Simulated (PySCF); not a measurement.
# The cost of calculations on TmH5O

TmH5O has 7 atoms, and is taken here as neutral and with spin multiplicity 1. A run at the B3LYP level (72 basis functions) took 2.7 s in PySCF, on 2 threads of an Arm Neoverse V2, building on an earlier run. Every run below took under ten seconds.

Neighbour distances: Tm–O 2.33 Å, Tm–H 1.99 to 2.01 Å, O–H 0.97 Å. Single points with forces, computed with PySCF 2.14.0. Settings: Tm lcecp-1-SVP with ECP58, H def2-SVP, O def2-SVP (72 functions); density fitting; 12 f electrons in the core, outside the multiplicity; started from an earlier run. Hardware for each run: 2 threads of an Arm Neoverse V2.
- TPSS: 4.5 s; energy −116.96057 hartree, HOMO–LUMO gap 4.10 eV, dipole 5.22 D
- B3LYP: 2.7 s; energy −116.97780 hartree, HOMO–LUMO gap 5.21 eV, dipole 5.25 D

No ratio is drawn from the two times, because of a start from an earlier run.

The B3LYP run was launched with `OMP_NUM_THREADS=2 python run.py`.

Times are wall-clock times, each measured once on a host shared with other jobs, which makes it rough. Results belong to these settings; their convergence is not shown here.
